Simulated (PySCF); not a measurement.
# ErH6O3 at 4 levels of theory: results, times and hardware

ErH6O3 has 10 atoms, and is taken here with a charge of +3 and with spin multiplicity 1. A run at the PBE0 level (105 basis functions) needed 5.2 s in PySCF, on 2 threads of an Arm Neoverse V1, building on an earlier run. Every run below took under ten seconds.

Neighbour distances: Er–O 2.23 Å, O–H 0.99 Å. Single points with forces, run with PySCF 2.14.0. Settings: Er lcecp-1-SVP with ECP57, O def2-SVP, H def2-SVP (105 functions); density fitting; 11 f electrons in the core, outside the multiplicity; started from an earlier run. Hardware for each run: 2 threads of an Arm Neoverse V1.

| Method | Energy (hartree) | HOMO–LUMO gap (eV) | Wall time |
| --- | --- | --- | --- |
| BP86 | −266.32272 | 5.75 | 5.7 s |
| HF | −264.73596 | 16.27 | 2.6 s |
| PBE0 | −266.02311 | 8.24 | 5.2 s |
| TPSSh | −266.26158 | 6.91 | 8.3 s |

No ratio to BP86 is drawn for PBE0 or TPSSh, because of a start from an earlier run.

The PBE0 run was launched with `OMP_NUM_THREADS=2 python run.py`.

Each time is the wall time of a single run on a host shared with other jobs, which makes it rough. Results belong to these settings; their convergence is not shown here.
